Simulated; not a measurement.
How long does PBE0 take for AgN3H9?

AgN3H9 has 13 atoms, and is taken here as neutral and with spin multiplicity 2. A run at the PBE0-D4/def2-TZVP level (187 basis functions) needed 4.0 s, on 4 threads of an Arm Neoverse V1, building on an earlier run. Every run below took under ten seconds.

Neighbour distances: Ag–N 2.29 to 2.30 Å, N–H 1.02 Å. Single points, run with an electronic-structure code. Settings: def2-TZVP (187 functions); unrestricted; no search from other starts; core potential; started from an earlier run. Each one ran with 4 threads of an Arm Neoverse V1.

Method     Energy (hartree)  Wall time
PBE-D4     −316.52970        2.6 s
r²SCAN-D4  −316.66951        6.0 s
PBE0-D4    −316.51782        4.0 s

No ratio to PBE-D4 is drawn for r²SCAN-D4 or PBE0-D4, because of a start from an earlier run.

The PBE0-D4 run was launched with:
    dft run in.yaml --threads 4 --pin off --events-out ev --progress --plain --max-ram 3916MiB

Times are wall-clock times, each measured once on a shared host, where other jobs can slow it. The program was a development build of December 2026, and later builds may differ in speed. The results hold for the settings shown, and need not be converged.
